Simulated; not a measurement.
# Timings for C10H23BN2: PBE, PBE0 and more

C10H23BN2 has 36 atoms, and is taken here as neutral and with spin multiplicity 3, which need not be its ground state. A run at the PBE0-D4/def2-SVP level (297 basis functions) needed 34 s, on 4 threads of an Arm Neoverse V2. Every run below took under a minute.

Neighbour distances include: C–N 1.34 to 1.45 Å, B–N 1.61 to 1.62 Å, C–C 1.50 to 1.54 Å, B–C 1.61 Å. Single points, run with an electronic-structure code. Settings: def2-SVP (297 functions); unrestricted; no search from other starts. Hardware for each run: 4 threads of an Arm Neoverse V2.
- PBE-D4 (started from an earlier run): 13 s; energy −528.11012 hartree
- r²SCAN-D4 (started from an earlier run): 25 s; energy −528.48753 hartree
- PBE0-D4: 34 s; energy −528.20069 hartree

No ratio to PBE-D4 is drawn for r²SCAN-D4 or PBE0-D4, because of different settings or a start from an earlier run.

The PBE0-D4 run was launched with `dft run in.yaml --threads 4 --pin off --events-out ev --progress --plain --max-ram 6963MiB`.

Each time is the wall time of a single run on a host shared with other jobs, which makes it rough. The times of the program are those of a development build of December 2026. The results hold for the settings shown, and need not be converged.
